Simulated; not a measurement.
# The cost of calculations on C6H9Cl

C6H9Cl (SMILES C=C(Cl)C(=C)CC) has 16 atoms, and is taken here as neutral and with spin multiplicity 1. A run at the r²SCAN-D4/def2-SVP level (147 basis functions) took 2.1 s, on 4 threads of an Arm Neoverse V2.

Neighbour distances: C–Cl 1.74 Å, C–C 1.33 to 1.53 Å, C–H 1.07 to 1.09 Å. Single points, run with an electronic-structure code. Hardware for each run: 4 threads of an Arm Neoverse V2.

| Method | Basis | Energy (hartree) | Wall time | Notes |
| --- | --- | --- | --- | --- |
| r²SCAN-D4 | def2-SVP (147 functions) | −693.72580 | 2.1 s | no search from other starts |
| HF | STO-3G (48 functions) | −684.18082 | 0.18 s |  |

No ratio is drawn from the two times, since the runs differ in settings.

The r²SCAN-D4/def2-SVP run was launched with `dft run input.yaml --threads 4 --pin off --max-ram 7830MiB --events-out events.jsonl --progress --plain --runs-dir runs`.

Times are wall-clock times, each measured once on a shared host, where other jobs can slow it. The times of the program are those of a development build of December 2026. Unless noted, its times include a search for a lower state from other starts. The results hold for the settings shown, and need not be converged.
